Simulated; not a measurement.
# Timings for As2Se3: PBE, PBE0 and more

As2Se3 has 5 atoms, and is taken here with a charge of +1 and with spin multiplicity 2. A run at the PBE0-D4/def2-TZVP level (240 basis functions) took 20 s, on 4 threads of an Arm Neoverse V1. Every run below took under a minute.

Neighbour distances: Se–Se 2.39 Å, As–Se 2.40 to 2.45 Å, As–As 2.49 Å. Single points, run with an electronic-structure code. Settings: def2-TZVP (240 functions); unrestricted; no search from other starts. Each one ran with 4 threads of an Arm Neoverse V1.

| Method | Energy (hartree) | Wall time | Notes |
| --- | --- | --- | --- |
| PBE-D4 | −11674.54226 | 8.5 s | started from an earlier run |
| r²SCAN-D4 | −11676.20743 | 19 s | started from an earlier run |
| PBE0-D4 | −11674.87096 | 20 s |  |

No ratio to PBE-D4 is drawn for r²SCAN-D4 or PBE0-D4, because of different settings or a start from an earlier run.

The PBE0-D4 run was launched with `dft run in.yaml --threads 4 --pin off --events-out ev --progress --plain --max-ram 4787MiB`.

Times are wall-clock times, each measured once on a shared host, where other jobs can slow it. The times of the program are those of a development build of December 2026. Results belong to these settings; their convergence is not shown here.
